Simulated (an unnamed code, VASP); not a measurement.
# How long does G₀W₀@PBE take for KLiBr2?

The system is a crystal of composition KLiBr2. A run at the G₀W₀@PBE level (4 atoms, 4×4×4 k mesh) needed 8.3 min in the unnamed code, on 2 threads of an Arm Neoverse V1.

Cell: 4 atoms, space group R-3m, edges of 7.599 Å, angles of 32.2°, 27.73 Å³ per atom. Single points, computed with the unnamed code. Settings: no spin polarisation.

| Method | Basis | k mesh | Gap (eV) | Pressure (GPa) | Largest force (eV/Å) | Correlation energy (eV/atom) | Wall time | Hardware | Notes |
| --- | --- | --- | --- | --- | --- | --- | --- | --- | --- |
| PBE | PAW, 420 eV | 8×8×8 | 4.42 | 0.6 | 0.045 | – | 4.9 s | 2 threads, Arm Neoverse V1 | also forces, stress and bands on a path |
| r²SCAN | PAW, 500 eV | 6×6×6 | 5.12 | 0.0 | 0.004 | – | 6.3 s | 2 threads, Arm Neoverse V1 | also forces and stress |
| HSE06 | PAW, 420 eV | 4×4×4 | 5.59 | 0.3 | 0.033 | – | 57 s | 4 threads, Intel Xeon Platinum 8259CL (Cascade Lake) | also forces, stress, bands on a path and fields on a grid |
| PBE0 | PAW, 420 eV | 6×6×6 | 6.29 | 0.2 | 0.036 | – | 8.4 min | 2 threads, Intel Xeon 6975P-C (Granite Rapids) | also forces, stress and bands on a path |
| RPA@PBE | norm-conserving potentials, 1034 eV | 4×4×4 | – | – | – | −8.979 | 15 min | 1 × NVIDIA H100 + 2 threads, AMD EPYC 7R13 (Zen 3) | response to 182 eV, extrapolated; also fields on a grid |
| G₀W₀@HSE06 | PAW, 420 eV | 4×4×4 | 7.28 | – | – | – | 16 min | 2 threads, Arm Neoverse V1 | 417 empty bands; screening to 140 eV; contour deformation |
| G₀W₀@LDA | PAW, 420 eV | 4×4×4 | 6.54 | – | – | – | 8.3 min | 2 threads, Arm Neoverse V1 | 417 empty bands; screening to 140 eV; contour deformation |
| G₀W₀@PBE | PAW, 420 eV | 4×4×4 | 6.72 | – | – | – | 8.3 min | 2 threads, Arm Neoverse V1 | 417 empty bands; screening to 140 eV; contour deformation |

No ratio to PBE is drawn for the higher levels, since the runs differ in hardware or settings. The 7.28 eV of G₀W₀@HSE06 is a quasiparticle gap; its starting point has 5.59 eV.

The cell is the same as above. Single points, run with VASP 6.6.1. Settings: a 4×4×4 k mesh; no spin polarisation.

| Method | Basis | Gap (eV) | Pressure (GPa) | Largest force (eV/Å) | Notes |
| --- | --- | --- | --- | --- | --- |
| PBE | PAW (Br, K_sv, Li_sv), 750 eV | 4.42 | 0.6 | 0.055 | also forces and stress |
| r²SCAN | PAW (Br, K_sv, Li_sv), 830 eV | 5.15 | 0.0 | 0.017 | also forces and stress |
| HSE06 | PAW (Br, K_sv, Li_sv), 520 eV | 5.59 | – | 0.043 | also forces, stress and fields on a grid |
| G₀W₀@PBE | PAW (Br_GW, K_sv_GW, Li_GW), 500 eV | 6.37 | – | – | 75 bands; screening to 60 eV; PRECFOCK = Fast |

The 6.37 eV of G₀W₀@PBE is a quasiparticle gap; its starting point has 4.41 eV.

Starting cell: 4 atoms, space group R-3m, edges of 7.655 Å, angles of 32.4°, 28.55 Å³ per atom. Relaxation of cell and atoms, run with VASP 6.6.1. Settings: plane waves to 600 eV with PAW (Br, K_sv, Li_sv); a 6×6×6 k mesh; no spin polarisation. r²SCAN result: relaxed volume 27.62 Å³/atom, gap 5.15 eV.

The G₀W₀@PBE (unnamed code) run was launched with `dft run input.yaml --threads 2 --pin off --max-ram 3686MiB --backend cpu --events-out ev --progress --plain --runs-dir out`.

Each time is the wall time of a single run on a shared host, where other jobs can slow it. Other jobs may have used the GPU too. The unnamed code was a development build of December 2026, and later builds may differ in speed. Gaps are read on the k mesh, which can miss the band edges. The results hold for the settings shown, and need not be converged.
